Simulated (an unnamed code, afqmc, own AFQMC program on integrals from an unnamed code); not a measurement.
# How long does CCSDT(Q) take for WSi?

WSi has 2 atoms, and is taken here as neutral and with spin multiplicity 5, which need not be its ground state. A run at the CCSDT(Q)/def2-SVP level (50 basis functions) finished in 2.9 min in the unnamed code, on 1 thread of an Intel Xeon at 2.5 GHz.

Neighbour distances: W–Si 2.33 Å. Single points, run with the unnamed code. Settings: core potential.

| Method | Basis | Energy (hartree) | Correlation energy (hartree) | Wall time | Hardware | Notes |
| --- | --- | --- | --- | --- | --- | --- |
| PBE | def2-SVP (50 functions) | −356.20746 | – | 27 s | 1 thread, Intel Xeon at 2.5 GHz | unrestricted |
| r²SCAN | def2-SVP (50 functions) | −356.32306 | – | 46 s | 1 thread, Intel Xeon at 2.5 GHz | unrestricted |
| HF | def2-SVP (50 functions) | −355.12176 | – | 34 s | 1 thread, Intel Xeon at 2.5 GHz | unrestricted |
| B3LYP | def2-SVP (50 functions) | −356.34794 | – | 9.0 s | 1 thread, Intel Xeon at 2.5 GHz | unrestricted |
| PBE0 | def2-SVP (50 functions) | −356.17842 | – | 7.5 s | 1 thread, Intel Xeon at 2.5 GHz | unrestricted |
| ωB97M-V | def2-SVP (50 functions) | −356.18601 | – | 23 s | 1 thread, Intel Xeon at 2.5 GHz | unrestricted |
| B2PLYP | def2-SVP (50 functions) | −355.97048 | – | 50 s | 1 thread, Intel Xeon at 2.5 GHz | 9 frozen orbitals; unrestricted |
| MP2 | def2-SVP (50 functions) | −355.27409 | −0.20491 | 18 s | 1 thread, Intel Xeon at 2.5 GHz | 9 frozen orbitals; restricted open-shell; also forces |
| RPA@PBE | def2-SVP (50 functions) | −355.41502 | −0.34877 | 37 s | 1 thread, Intel Xeon at 2.5 GHz | 9 frozen orbitals; unrestricted |
| CCSD(T) | def2-SVP (50 functions) | −355.85663 | −0.24205 | 83 s | 1 thread, Intel Xeon at 2.5 GHz | 9 frozen orbitals; restricted open-shell; scalar-relativistic; also forces |
| CCSD(T) | def2-TZVPP (98 functions) | −355.46969 | −0.29114 | 62 s | 1 × NVIDIA H100 + 2 threads, AMD EPYC 7R13 (Zen 3) | 9 frozen orbitals; restricted open-shell |
| CCSDT(Q) | def2-SVP (50 functions) | −355.31492 | −0.24574 | 2.9 min | 1 thread, Intel Xeon at 2.5 GHz | 9 frozen orbitals; restricted open-shell |

No ratio to PBE/def2-SVP is drawn for the higher levels, because of different hardware or settings or searches for a lower state. ⟨S²⟩ of the unrestricted determinant reaches 7.45, against 6.00 for a pure spin state. The T1 diagnostic reaches 0.093, so coupled cluster is less dependable here than usual. A busy host probably lengthened the run of HF/def2-SVP.

The geometry is the same as above. Single points, computed with afqmc (an in-house AFQMC program). Settings: unrestricted; 10 correlated electrons; integrals made beforehand.

| Method | Basis | Energy (hartree) | Hardware | Notes |
| --- | --- | --- | --- | --- |
| AFQMC/HF | def2-SVP (50 functions) | −355.31214 | 1 thread, Arm Neoverse V1 | phaseless, with the HF trial state; statistical error 1.99 millihartree |
| AFQMC/HF | def2-TZVP (77 functions) | −355.44988 | 1 × NVIDIA H100 + 2 threads, AMD EPYC 7R13 (Zen 3) | phaseless, with the HF trial state; statistical error 1.23 millihartree |

The CCSDT(Q)/def2-SVP run was launched with `dft run in.yaml --threads 1 --pin off --events-out ev --progress --plain --max-ram 2393MiB`.

Each time is the wall time of a single run on a host shared with other jobs, which makes it rough. Other jobs may have used the GPU too. The times of the unnamed code are those of a development build of December 2026. Unless noted, its times include a search for a lower state from other starts. The results hold for the settings shown, and need not be converged.
